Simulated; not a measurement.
# How long does CCSD(T) take for CsF2?

CsF2 has 3 atoms, and is taken here as neutral and with spin multiplicity 2. A run at the CCSD(T)/def2-TZVPPD level (119 basis functions) took 50 s, on 4 threads of an Intel Xeon at 2.5 GHz, building on an earlier run.

Neighbour distances: Cs–F 2.62 Å. Single points, computed with an electronic-structure code. Settings: unrestricted; core potential. Each run used 4 threads of an Intel Xeon at 2.5 GHz.

| Method | Basis | Energy (hartree) | Correlation energy (hartree) | Wall time | Notes |
| --- | --- | --- | --- | --- | --- |
| PBE-D4 | def2-TZVPD (112 functions) | −219.74620 | – | 5.5 s | no search from other starts; started from an earlier run |
| r²SCAN-D4 | def2-TZVPD (112 functions) | −219.84564 | – | 8.1 s | no search from other starts; started from an earlier run |
| PBE0-D4 | def2-TZVPD (112 functions) | −219.70935 | – | 18 s |  |
| CCSD(T) | def2-TZVPPD (119 functions) | −219.45099 | −0.66993 | 50 s | 2 frozen orbitals; no search from other starts; started from an earlier run |

No ratio to PBE-D4/def2-TZVPD is drawn for r²SCAN-D4/def2-TZVPD, PBE0-D4/def2-TZVPD or CCSD(T)/def2-TZVPPD, because of different settings or a start from an earlier run.

The CCSD(T)/def2-TZVPPD run was launched with `dft run in.yaml --threads 4 --pin off --events-out ev --progress --plain --max-ram 3916MiB`.

Times are wall-clock times, each measured once on a shared host, where other jobs can slow it. The times of the program are those of a development build of December 2026. Unless noted, its times include a search for a lower state from other starts. Results belong to these settings; their convergence is not shown here.
